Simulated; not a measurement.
# The cost of calculations on NbMo23HS48

The system is a supercell of composition NbMo23HS48. A run at the HSE06 level (73 atoms, 1×1×1 shifted k mesh) needed 51 s, on one NVIDIA H100 GPU and 4 threads of an AMD EPYC 7R13 (Zen 3), building on an earlier run. Every run below took under a minute.

Cell: 73 atoms, edges of 10.816, 10.816 and 12.083 Å, angles of 90°, 90° and 120°, 16.77 Å³ per atom. Single points with forces, run with an electronic-structure code. Settings: no spin polarisation. Each one ran with one NVIDIA H100 GPU and 4 threads of an AMD EPYC 7R13 (Zen 3).
- PBE (plane waves to 420 eV with PAW (an earlier set); 2×2×2 shifted mesh; started from an earlier run; also populations and analysis of states): 17 s; gap 1.11 eV, largest force 0.055 eV/Å
- r²SCAN (plane waves to 500 eV with PAW (an earlier set); 1×1×1 shifted mesh): 21 s; gap 1.73 eV, largest force 0.284 eV/Å
- HSE06 (plane waves to 420 eV with PAW (an earlier set); 1×1×1 shifted mesh; started from an earlier run; also populations and analysis of states): 51 s; gap 2.23 eV, largest force 0.568 eV/Å

No ratio to PBE is drawn for r²SCAN or HSE06, since the runs differ in settings.

Each time is the wall time of a single run on a host shared with other jobs, which makes it rough. Other jobs may have used the GPU too. The times of the program are those of a development build of December 2026. Gaps lie between the cell's highest filled and lowest empty level on the k mesh. Results belong to these settings; their convergence is not shown here.
